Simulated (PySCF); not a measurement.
# What BLYP and M06-L cost for DyF4

DyF4 has 5 atoms, and is taken here with a charge of −1 and with spin multiplicity 1. A run at the M06-L level (89 basis functions) took 12 s in PySCF, on 2 threads of an Arm Neoverse V1, building on an earlier run. Every run below took under a minute.

Neighbour distances: Dy–F 2.07 Å. Single points with forces, computed with PySCF 2.14.0. Settings: Dy lcecp-1-SVP with ECP55, F def2-SVP (89 functions); density fitting; 9 f electrons in the core, outside the multiplicity; started from an earlier run. Each run used 2 threads of an Arm Neoverse V1.

| Method | Energy (hartree) | HOMO–LUMO gap (eV) | Wall time |
| --- | --- | --- | --- |
| BLYP | −436.49877 | 6.05 | 6.0 s |
| M06-L | −436.50616 | 7.57 | 12 s |

No ratio is drawn from the two times, because of a start from an earlier run.

The M06-L run was launched with `OMP_NUM_THREADS=2 python run.py`.

Each time is the wall time of a single run on a shared host, where other jobs can slow it. Results belong to these settings; their convergence is not shown here.
